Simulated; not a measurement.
# Si2H5Cl at 2 levels of theory: results, times and hardware

Si2H5Cl has 8 atoms, and is taken here as neutral and with spin multiplicity 1. A geometry optimisation at the PBE0-D4/def2-TZVP level (141 basis functions) took 38 s, on 2 threads of an Arm Neoverse V1. Every run below took under a minute.

Neighbour distances at the start: Si–Cl 2.16 Å, Si–Si 2.63 Å, Si–H 1.49 to 1.72 Å. Geometry optimisation, run with an electronic-structure code. Settings: def2-TZVP (141 functions). PBE0-D4 took 38 s on 2 threads of an Arm Neoverse V1. Result: energy −1041.80099 hartree, dipole 2.39 D.

Neighbour distances at the start: Si–Cl 2.08 Å, Si–Si 2.39 Å, Si–H 1.48 to 1.71 Å. Geometry optimisation, run with an electronic-structure code. Settings: def2-SVP (79 functions). B3LYP-D4 took 23 s on 2 threads of an Intel Xeon Platinum 8488C (Sapphire Rapids). Result: energy −1041.89909 hartree, dipole 2.28 D.

The PBE0-D4/def2-TZVP run was launched with `dft run in.yaml --threads 2 --pin off --events-out ev --progress --plain --max-ram 4352MiB`.

Each time is the wall time of a single run on a shared host, where other jobs can slow it. The times of the program are those of a development build of December 2026. Unless noted, its times include a search for a lower state from other starts. The results hold for the settings shown, and need not be converged.
